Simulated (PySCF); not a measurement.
What PBE and B3LYP cost for C13H8FNOSe

C13H8FNOSe (SMILES O=c1c2ccccc2[se]n1-c1ccccc1F) has 25 atoms, and is taken here as neutral and with spin multiplicity 1. An NMR calculation at the B3LYP/pcSseg-1 level (353 basis functions) needed 5.8 min in PySCF, on 1 thread of an AMD EPYC 9R14 (Zen 4). Every run below took under ten minutes.

Neighbour distances include: N–Se 1.89 Å, C–Se 1.87 Å, C–F 1.36 Å, C–O 1.21 Å. NMR calculations, run with PySCF 2.14.0 (with in-house routines). Settings: pcSseg-1 (353 functions); density fitting. Hardware for each run: 1 thread of an AMD EPYC 9R14 (Zen 4).

Method  Mean C shielding (ppm)  Mean H shielding (ppm)  HOMO–LUMO gap (eV)  Wall time
PBE     47.5                    23.76                   2.80                6.9 min
B3LYP   43.3                    23.93                   4.26                5.8 min
PBE0    49.2                    23.67                   4.62                3.8 min

No ratio to PBE is drawn for B3LYP or PBE0, because of possibly different loads on the hosts. A busy host probably lengthened the runs of PBE, B3LYP and PBE0.

Each time is the wall time of a single run on a host shared with other jobs, which makes it rough. Results belong to these settings; their convergence is not shown here.
